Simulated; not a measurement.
# Timings for NaCaAlPHO5F2: PBE and r²SCAN

The system is a periodic cell of composition NaCaAlPHO5F2. A run at the r²SCAN level (24 atoms, 4×3×4 k mesh) needed 1.8 min, on 1 thread of an Arm Neoverse V2. Every run below took under five minutes.

Cell: 24 atoms, space group P2_1/m, edges of 5.594, 7.300 and 6.957 Å, angles of 90°, 108.6° and 90°, 11.22 Å³ per atom. Single points with forces, stress, populations and field gradients, computed with an electronic-structure code. Settings: a 4×3×4 k mesh; no spin polarisation. Each one ran with 1 thread of an Arm Neoverse V2.

| Method | Basis | Gap (eV) | Pressure (GPa) | Largest force (eV/Å) | Wall time |
| --- | --- | --- | --- | --- | --- |
| PBE | PAW, 420 eV | 5.39 | 0.2 | 0.196 | 54 s |
| r²SCAN | PAW, 500 eV | 6.10 | −4.7 | 0.541 | 1.8 min |

No cost ratio is given, since the runs differ in settings.

The r²SCAN run was launched with `dft run input.yaml --threads 1 --pin off --max-ram 2560MiB --backend cpu --events-out ev --progress --plain --runs-dir out`.

Each time is the wall time of a single run on a shared host, where other jobs can slow it. The program was a development build of December 2026, and later builds may differ in speed. Gaps are read on the k mesh, which can miss the band edges. Results belong to these settings; their convergence is not shown here.
